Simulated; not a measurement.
# The cost of calculations on In3As

The system is a crystal of composition In3As. A relaxation of cell and atoms at the r²SCAN level (8 atoms, 6×6×8 k mesh) took 26 min, on 1 thread of an Arm Neoverse V2.

Starting cell: 8 atoms, space group P6_3/mmc, edges of 6.663, 6.663 and 5.348 Å, angles of 90°, 90° and 120°, 25.70 Å³ per atom. Relaxations of cell and atoms, run with an electronic-structure code. Settings: a 6×6×8 k mesh; no spin polarisation.
- PBE (plane waves to 420 eV with PAW): 1.9 min on 1 thread of an Intel Xeon 6975P-C (Granite Rapids); relaxed volume 25.90 Å³/atom, no gap
- r²SCAN (plane waves to 500 eV with PAW): 26 min on 1 thread of an Arm Neoverse V2; relaxed volume 27.35 Å³/atom, no gap

No ratio is drawn from the two times, since the runs differ in hardware and settings.

The r²SCAN run was launched with `dft run input.yaml --threads 1 --pin off --max-ram 3072MiB --backend cpu --events-out ev --progress --plain --runs-dir out`.

Each time is the wall time of a single run on a shared host, where other jobs can slow it. The program was a development build of December 2026, and later builds may differ in speed. The results hold for the settings shown, and need not be converged.
